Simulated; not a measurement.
# How long does r²SCAN take for C2HFInO?

C2HFInO (SMILES C#C[O][In][F]) has 6 atoms, and is taken here as neutral and with spin multiplicity 2. A run at the r²SCAN-D4/def2-SVP level (87 basis functions) finished in 7.5 s, on 2 threads of an Arm Neoverse N1. Every run below took under ten seconds.

Neighbour distances include: In–F 2.09 Å, In–O 2.45 Å, C–O 1.21 Å, C–C 1.23 Å. Single points, run with an electronic-structure code. Settings: unrestricted. Each one ran with 2 threads of an Arm Neoverse N1.

| Method | Basis | Energy (hartree) | Wall time | Notes |
| --- | --- | --- | --- | --- |
| r²SCAN-D4 | def2-SVP (87 functions) | −441.70859 | 7.5 s | no search from other starts; core potential |
| HF | STO-3G (48 functions) | −5929.97074 | 7.8 s |  |

No cost ratio is given, since the runs differ in settings. ⟨S²⟩ of the unrestricted determinant reaches 1.09, against 0.75 for a pure spin state.

The r²SCAN-D4/def2-SVP run was launched with `dft run input.yaml --threads 2 --pin off --max-ram 4350MiB --events-out events.jsonl --progress --plain --runs-dir runs`.

Each time is the wall time of a single run on a shared host, where other jobs can slow it. The times of the program are those of a development build of December 2026. Unless noted, its times include a search for a lower state from other starts. Results belong to these settings; their convergence is not shown here.
